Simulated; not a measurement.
# How long does PBE0 take for GaN2H5O?

GaN2H5O has 9 atoms, and is taken here with a charge of +1 and with spin multiplicity 2. A run at the PBE0/def2-TZVPD level (213 basis functions) finished in 13 s, on 2 threads of an Intel Xeon Platinum 8259CL (Cascade Lake).

Neighbour distances: Ga–O 1.79 Å, Ga–N 1.81 to 1.82 Å, O–H 0.96 Å, N–H 1.01 Å. Single point, run with an electronic-structure code. Settings: def2-TZVPD (213 functions); unrestricted. PBE0 took 13 s on 2 threads of an Intel Xeon Platinum 8259CL (Cascade Lake). Result: energy −2111.95156 hartree.

Another geometry was used too. Neighbour distances: Ga–O 1.81 Å, Ga–N 1.68 to 1.97 Å, O–H 1.16 Å, N–H 0.88 to 1.12 Å. The geometry need not be a minimum. Single point with forces, computed with an electronic-structure code. Settings: STO-3G (38 functions); unrestricted; density fitting. B3LYP-D4 took 2.1 s on 4 threads of an Arm Neoverse V2. Result: energy −2087.21310 hartree.

The PBE0/def2-TZVPD run was launched with `dft run input.yaml --threads 2 --pin off --max-ram 5220MiB --events-out events.jsonl --progress --plain --runs-dir runs`.

Times are wall-clock times, each measured once on a host shared with other jobs, which makes it rough. The times of the program are those of a development build of December 2026. Unless noted, its times include a search for a lower state from other starts. Results belong to these settings; their convergence is not shown here.
